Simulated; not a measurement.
# GaPH6O: results and run times by method

GaPH6O (SMILES [OH2+][GaH2-][PH2]) has 9 atoms, and is taken here as neutral and with spin multiplicity 1. A run at the CCSD(T)/def2-TZVP level (152 basis functions) took 65 s, on 1 thread of an Arm Neoverse V1. Every run below took under five minutes.

Neighbour distances include: Ga–P 2.35 Å, Ga–O 2.23 Å, Ga–H 1.59 Å, P–H 1.43 Å. Single points, run with an electronic-structure code. Each run used 1 thread of an Arm Neoverse V1.
- PBE0 (def2-TZVPD, 191 functions; also forces): 13 s; energy −2344.62039 hartree, HOMO–LUMO gap 5.61 eV, dipole 4.58 D
- CCSD(T) (def2-TZVP, 152 functions; 15 frozen orbitals): 65 s; energy −2343.09072 hartree, correlation energy −0.70050 hartree

No ratio is drawn from the two times, since the runs differ in settings.

Another geometry was used too. Neighbour distances include: Ga–P 2.32 Å, Ga–O 2.27 Å, Ga–H 1.59 Å, P–H 1.40 Å. Single point, run with an electronic-structure code. Settings: def2-SVP (94 functions); no search from other starts. r²SCAN-D4 took 3.0 s on 1 thread of an Arm Neoverse V1. Result: energy −2344.55104 hartree.

The CCSD(T)/def2-TZVP run was launched with `dft run input.yaml --threads 1 --pin off --max-ram 2610MiB --events-out events.jsonl --progress --plain --runs-dir runs`.

Each time is the wall time of a single run on a host shared with other jobs, which makes it rough. The program was a development build of December 2026, and later builds may differ in speed. Unless noted, its times include a search for a lower state from other starts. The results hold for the settings shown, and need not be converged.
